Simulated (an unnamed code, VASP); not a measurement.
# The cost of calculations on Bi2Se3

The system is a crystal of composition Bi2Se3. A relaxation of cell and atoms at the r²SCAN+rVV10 level (10 atoms, 4×4×4 k mesh) finished in 4.8 min in the unnamed code, on 4 threads of an Arm Neoverse V1.

Starting cell: 10 atoms, space group Fmmm, edges of 8.732, 9.250 and 5.765 Å, angles of 66.5°, 76.3° and 37.3°, 25.57 Å³ per atom. Relaxation of cell and atoms, run with the unnamed code. Further output: fields on a grid. Settings: plane waves to 500 eV with PAW; a 4×4×4 k mesh; no spin polarisation. r²SCAN+rVV10 took 4.8 min on 4 threads of an Arm Neoverse V1. Result: relaxed volume 26.29 Å³/atom, no gap.

The cell is the same as at the start above. Single point with forces, stress and fields on a grid, run with VASP 6.6.1. Settings: plane waves to 500 eV with PAW (Bi_d, Se); a 4×4×4 k mesh; no spin polarisation; PBEsol with 1 MPI rank on an Intel Xeon. Result: no gap, pressure 0.1 GPa, largest force 0.017 eV/Å.

The r²SCAN+rVV10 run was launched with `dft run input.yaml --threads 4 --pin off --max-ram 4608MiB --backend cpu --events-out ev --progress --plain --runs-dir out`.

Each time is the wall time of a single run on a shared host, where other jobs can slow it. The times of the unnamed code are those of a development build of December 2026. The results hold for the settings shown, and need not be converged.
